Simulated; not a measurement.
# Hg3Se4 at 6 levels of theory: results, times and hardware

Hg3Se4 has 7 atoms, and is taken here as neutral and with spin multiplicity 1. A run at the MP2/def2-TZVP level (321 basis functions) needed 27 s, on 4 threads of an Arm Neoverse V2, building on an earlier run.

Neighbour distances: Hg–Se 2.55 to 2.57 Å, Se–Se 2.38 Å. No bond of normal length joins Hg2Se4 and Hg, which come within 3.31 Å. Single points, run with an electronic-structure code. Settings: def2-TZVP (321 functions); no search from other starts; core potential; started from an earlier run. Hardware for each run: 4 threads of an Arm Neoverse V2.
- BLYP-D4: 11 s; energy −10066.99384 hartree, HOMO–LUMO gap 1.59 eV
- PBE-D4 (also forces): 11 s; energy −10065.56376 hartree, HOMO–LUMO gap 1.65 eV, dipole 0.31 D
- r²SCAN-D4: 20 s; energy −10067.02777 hartree, HOMO–LUMO gap 1.89 eV
- HF: 15 s; energy −10057.07958 hartree, HOMO–LUMO gap 8.18 eV
- PBE0-D4: 26 s; energy −10065.73154 hartree, HOMO–LUMO gap 3.27 eV
- MP2 (36 frozen orbitals): 27 s; energy −10059.51512 hartree, correlation energy −2.43554 hartree

No ratio to PBE-D4 is drawn for r²SCAN-D4, PBE0-D4 or MP2, since the runs differ in settings.

The MP2 run was launched with `dft run in.yaml --threads 4 --pin off --events-out ev --progress --plain --max-ram 4787MiB`.

Each time is the wall time of a single run on a host shared with other jobs, which makes it rough. The times of the program are those of a development build of December 2026. Results belong to these settings; their convergence is not shown here.
